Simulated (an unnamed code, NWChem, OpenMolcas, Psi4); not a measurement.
# The cost of calculations on BNH2Cl

BNH2Cl (SMILES N[B]Cl) has 5 atoms, and is taken here as neutral and with spin multiplicity 2. A run at the CCSD(T)/def2-TZVP level (111 basis functions) finished in 74 s in the unnamed code, on 1 thread of an Arm Neoverse V2.

Neighbour distances: B–Cl 1.75 Å, B–N 1.38 Å, N–H 1.01 Å. Single points, computed with the unnamed code. Settings: unrestricted.

| Method | Basis | Energy (hartree) | Correlation energy (hartree) | Wall time | Hardware | Notes |
| --- | --- | --- | --- | --- | --- | --- |
| BLYP | STO-3G (21 functions) | −534.84261 | – | 1.8 s | 1 thread, Arm Neoverse V1 |  |
| PBE | STO-3G (21 functions) | −534.63042 | – | 1.8 s | 1 thread, Arm Neoverse V1 |  |
| r²SCAN | STO-3G (21 functions) | −534.90219 | – | 4.8 s | 1 thread, Arm Neoverse V1 |  |
| HF | STO-3G (21 functions) | −533.86652 | – | 0.16 s | 1 thread, Arm Neoverse V1 |  |
| B3LYP | STO-3G (21 functions) | −534.93777 | – | 2.1 s | 1 thread, Arm Neoverse V1 |  |
| HSE06 | STO-3G (21 functions) | −534.71073 | – | 2.6 s | 1 thread, Arm Neoverse V1 |  |
| PBE0 | STO-3G (21 functions) | −534.72294 | – | 1.8 s | 1 thread, Arm Neoverse V1 |  |
| B2PLYP | STO-3G (21 functions) | −534.65065 | – | 2.1 s | 1 thread, Arm Neoverse V1 | 7 frozen orbitals |
| MP2 | STO-3G (21 functions) | −533.94837 | −0.08185 | 0.16 s | 1 thread, Arm Neoverse V1 | 7 frozen orbitals |
| RPA@PBE | STO-3G (21 functions) | −534.03011 | −0.17709 | 2.2 s | 1 thread, Arm Neoverse V1 | 7 frozen orbitals |
| CCSD(T) | STO-3G (21 functions) | −533.97308 | −0.10656 | 0.32 s | 1 thread, Arm Neoverse V1 | 7 frozen orbitals |
| CCSD(T) | def2-TZVP (111 functions) | −540.38905 | −0.51604 | 74 s | 1 thread, Arm Neoverse V2 | 7 frozen orbitals |
| CCSDT | STO-3G (21 functions) | −533.97375 | −0.10723 | 1.3 s | 1 thread, Arm Neoverse V1 | 7 frozen orbitals |
| CCSDT(Q) | STO-3G (21 functions) | −533.97365 | −0.10713 | 1.8 s | 1 thread, Arm Neoverse V1 | 7 frozen orbitals |
| CCSDTQ | STO-3G (21 functions) | −533.97361 | −0.10709 | 85 s | 1 thread, Arm Neoverse V1 | 7 frozen orbitals |
| full CI | STO-3G (21 functions) | −533.97361 | – | 62 s | 1 thread, Arm Neoverse V1 | 7 frozen orbitals |

No ratio to PBE/STO-3G is drawn for the higher levels, because of different hardware or settings or searches for a lower state. CCSDTQ/STO-3G lies 0.53 millihartree below CCSD(T)/STO-3G.

The geometry is the same as above. Single points, computed with Psi4 1.11. Settings: unrestricted.

| Method | Basis | Energy (hartree) | Correlation energy (hartree) | Dipole (D) | Hardware | Notes |
| --- | --- | --- | --- | --- | --- | --- |
| PBE | def2-TZVP (111 functions) | −540.76882 | – | 2.65 | 1 thread, AMD EPYC 9R45 (Zen 5) |  |
| r²SCAN | def2-TZVP (111 functions) | −540.98964 | – | 2.69 | 1 thread, Intel Xeon 6975P-C (Granite Rapids) | also forces |
| HF | def2-TZVP (111 functions) | −539.87302 | – | 2.66 | 1 thread, Intel Xeon Platinum 8259CL (Cascade Lake) | also forces |
| ωB97X-V | def2-TZVP (111 functions) | −540.96665 | – | 2.69 | 1 thread, AMD EPYC 9R45 (Zen 5) |  |
| B2PLYP | def2-TZVP (111 functions) | −540.86237 | – | – | 1 thread, Intel Xeon Platinum 8375C (Ice Lake) | 7 frozen orbitals; density fitting for correlation |
| MP2 | def2-TZVP (111 functions) | −540.33865 | −0.46564 | – | 1 thread, Intel Xeon Platinum 8259CL (Cascade Lake) | 7 frozen orbitals |
| MP3 | def2-TZVP (111 functions) | −540.36729 | −0.49427 | – | 1 thread, AMD EPYC 9R45 (Zen 5) | 7 frozen orbitals |
| CCSD(T) | DZVP (50 functions) | −540.13627 | −0.38395 | – | 1 thread, Intel Xeon 6975P-C (Granite Rapids) | 7 frozen orbitals; density fitting |

The geometry is the same as above. Single points, run with OpenMolcas 26.06. Settings: def2-TZVP (111 functions); unrestricted. Each one ran with 1 thread of an Arm Neoverse V2.

| Method | Energy (hartree) | Dipole (D) | Notes |
| --- | --- | --- | --- |
| PBE | −540.76882 | 2.65 | also forces |
| r²SCAN | −540.98970 | 2.69 |  |
| HF | −539.87302 | 2.66 | also forces |
| B3LYP | −541.08448 | 2.63 | also forces |

On like hardware and at like settings, B3LYP took about as long as PBE. No ratio to PBE is drawn for r²SCAN, since the runs differ in settings.

The geometry is the same as above. Single points, computed with NWChem 7.3.0. Settings: unrestricted.

| Method | Basis | Energy (hartree) | Correlation energy (hartree) | Dipole (D) | Hardware | Notes |
| --- | --- | --- | --- | --- | --- | --- |
| PBE | def2-TZVP (111 functions) | −540.76882 | – | 2.65 | 1 thread, AMD EPYC 7R43 (Zen 3) | also forces |
| HF | def2-TZVP (111 functions) | −539.87302 | – | 2.66 | 1 thread, AMD EPYC 7R43 (Zen 3) | also forces |
| B3LYP | def2-TZVP (111 functions) | −541.08448 | – | – | 1 thread, AMD EPYC 7R43 (Zen 3) | also forces |
| PBE-QIDH | jorge-DZP (64 functions) | −541.39489 | – | – | 1 thread, Intel Xeon at 2.6 GHz (Ice Lake) | 7 frozen orbitals |
| MP2 | def2-TZVP (111 functions) | −540.33865 | −0.46564 | – | 1 thread, AMD EPYC 7R43 (Zen 3) | 7 frozen orbitals; also forces |

The CCSD(T)/def2-TZVP run was launched with `dft run in.yaml --threads 1 --pin off --max-ram 3480MiB --events-out events.jsonl --progress --plain --runs-dir runs`.

Each time is the wall time of a single run on a shared host, where other jobs can slow it. The times of the unnamed code are those of a development build of December 2026. Unless noted, its times include a search for a lower state from other starts. Results belong to these settings; their convergence is not shown here.
